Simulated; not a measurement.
# How long does CCSD(T) take for CH2F3InSi?

CH2F3InSi (SMILES F[Si](F)(F)[CH2][In]) has 8 atoms, and is taken here as neutral and with spin multiplicity 1. A run at the CCSD(T)/def2-SVP level (110 basis functions) finished in 20 s, on 2 threads of an Intel Xeon Platinum 8259CL (Cascade Lake). Every run below took under a minute.

Neighbour distances: In–C 2.34 Å, Si–F 1.61 to 1.64 Å, Si–C 1.80 Å, C–H 1.10 Å. Single points, run with an electronic-structure code. Settings: core potential. Each one ran with 2 threads of an Intel Xeon Platinum 8259CL (Cascade Lake).
- PBE0 (def2-SVPD, 161 functions; also forces): 8.4 s; energy −817.89477 hartree, HOMO–LUMO gap 4.33 eV, dipole 3.96 D
- MP2 (def2-TZVPP, 244 functions; 13 frozen orbitals): 11 s; energy −817.19734 hartree, correlation energy −1.30304 hartree
- CCSD(T) (def2-SVP, 110 functions; 13 frozen orbitals): 20 s; energy −816.24128 hartree, correlation energy −0.89915 hartree

No ratio to PBE0/def2-SVPD is drawn for MP2/def2-TZVPP or CCSD(T)/def2-SVP, since the runs differ in settings.

The CCSD(T)/def2-SVP run was launched with `dft run input.yaml --threads 2 --pin off --max-ram 4350MiB --events-out events.jsonl --progress --plain --runs-dir runs`.

Times are wall-clock times, each measured once on a host shared with other jobs, which makes it rough. The program was a development build of December 2026, and later builds may differ in speed. Unless noted, its times include a search for a lower state from other starts. Results belong to these settings; their convergence is not shown here.
